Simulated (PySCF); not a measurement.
# C5H8N2O at 3 levels of theory: results, times and hardware

C5H8N2O (SMILES COc1ccnn1C) has 16 atoms, and is taken here as neutral and with spin multiplicity 1. An NMR calculation at the HSE06/pcSseg-1 level (176 basis functions) finished in 37 s in PySCF, on 1 thread of an Arm Neoverse V2. Every run below took under five minutes.

Neighbour distances include: C–O 1.36 to 1.41 Å, N–N 1.34 Å, C–N 1.32 to 1.43 Å, C–C 1.38 to 1.40 Å. NMR calculations, computed with PySCF 2.14.0 (with in-house routines). Settings: density fitting. Each run used 1 thread of an Arm Neoverse V2.

| Method | Basis | Mean C shielding (ppm) | Mean H shielding (ppm) | HOMO–LUMO gap (eV) | Wall time | Notes |
| --- | --- | --- | --- | --- | --- | --- |
| BLYP | ANO-RCC-VDZP (152 functions) | 92.1 | 27.34 | 4.58 | 88 s |  |
| HSE06 | pcSseg-1 (176 functions) | 89.5 | 27.22 | 6.55 | 37 s |  |
| PBE0 | pcSseg-1 (176 functions) | 90.4 | 27.22 | 7.34 | 21 s | also field gradients |

No ratio to BLYP/ANO-RCC-VDZP is drawn for HSE06/pcSseg-1 or PBE0/pcSseg-1, since the runs differ in settings.

Times are wall-clock times, each measured once on a host shared with other jobs, which makes it rough. Results belong to these settings; their convergence is not shown here.
